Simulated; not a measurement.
Timings for Al7: LDA, r²SCAN and more

The system is a slab of composition Al7. A run at the r²SCAN level (7 atoms, 16×16×1 k mesh) took 19 s, on 2 threads of an Arm Neoverse V1. Every run below took under five minutes.

Cell: 7 atoms, edges of 2.864, 2.864 and 30.030 Å, angles of 90°, 90° and 60°. Single points, run with an electronic-structure code. Settings: a 16×16×1 k mesh; no spin polarisation. Hardware for each run: 2 threads of an Arm Neoverse V1.

Method  Basis        Gap (eV)  Wall time  Notes
LDA     PAW, 420 eV  none      4.2 s
PBEsol  PAW, 420 eV  none      3.9 s
r²SCAN  PAW, 500 eV  none      19 s       also fields on a grid

No ratio to LDA is drawn for r²SCAN, since the runs differ in settings.

Another structure of this composition, at the start: 7 atoms, edges of 2.823, 2.823 and 26.976 Å, angles of 90°. Relaxation of the atoms, computed with an electronic-structure code. Further output: fields on a grid. Settings: plane waves to 500 eV with PAW; a 12×12×1 k mesh; no spin polarisation. r²SCAN took 69 s on 1 thread of an Intel Xeon Platinum 8375C (Ice Lake). Result: no gap.

The r²SCAN (single point) run was launched with:
    dft run input.yaml --threads 2 --pin off --max-ram 6144MiB --backend cpu --events-out ev --progress --plain --runs-dir out

Each time is the wall time of a single run on a shared host, where other jobs can slow it. The times of the program are those of a development build of December 2026. Results belong to these settings; their convergence is not shown here.
